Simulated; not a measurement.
# The cost of calculations on C3H5FGe

C3H5FGe has 10 atoms, and is taken here as neutral and with spin multiplicity 1. A run at the r²SCAN-D4/def2-SVP level (113 basis functions) finished in 7.5 s, on 2 threads of an AMD EPYC (Zen 3). Every run below took under ten seconds.

Neighbour distances: Ge–F 1.83 Å, C–C 1.21 to 1.44 Å, Ge–H 1.67 Å, C–H 1.05 to 1.09 Å. No bond of normal length joins C3H4 and GeHF, which come within 2.55 Å. Single points, computed with an electronic-structure code. Hardware for each run: 2 threads of an AMD EPYC (Zen 3).
- r²SCAN-D4 (def2-SVP, 113 functions; no search from other starts): 7.5 s; energy −2293.55998 hartree
- HF (STO-3G, 43 functions): 2.7 s; energy −2264.75291 hartree

No ratio is drawn from the two times, since the runs differ in settings. A busy host probably lengthened the run of HF/STO-3G.

The r²SCAN-D4/def2-SVP run was launched with `dft run input.yaml --threads 2 --pin off --max-ram 4350MiB --events-out events.jsonl --progress --plain --runs-dir runs`.

Each time is the wall time of a single run on a host shared with other jobs, which makes it rough. The program was a development build of December 2026, and later builds may differ in speed. Unless noted, its times include a search for a lower state from other starts. The results hold for the settings shown, and need not be converged.
